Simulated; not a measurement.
# How long does r²SCAN take for In3SbTe2?

The system is a crystal of composition In3SbTe2. A run at the r²SCAN level (6 atoms, 10×10×10 k mesh) needed 6.8 min, on 1 thread of an Intel Xeon Platinum 8488C (Sapphire Rapids). Every run below took under ten minutes.

Cell: 6 atoms, space group Immm, edges of 7.628 Å, angles of 146.3°, 132° and 59.9°, 30.20 Å³ per atom. Single points with forces, stress, bands on a path, DOS, Bader charges, populations and fields on a grid, computed with an electronic-structure code. Settings: a 10×10×10 k mesh; no spin polarisation. Each run used 1 thread of an Intel Xeon Platinum 8488C (Sapphire Rapids).
- PBE (plane waves to 420 eV with PAW): 3.9 min; no gap, pressure 0.0 GPa, largest force 0.003 eV/Å
- r²SCAN (plane waves to 500 eV with PAW): 6.8 min; no gap, pressure −1.3 GPa, largest force 0.038 eV/Å

No cost ratio is given, since the runs differ in settings.

The r²SCAN run was launched with `dft run input.yaml --threads 1 --pin off --max-ram 2560MiB --backend cpu --events-out ev --progress --plain --runs-dir out`.

Times are wall-clock times, each measured once on a host shared with other jobs, which makes it rough. The program was a development build of December 2026, and later builds may differ in speed. Results belong to these settings; their convergence is not shown here.
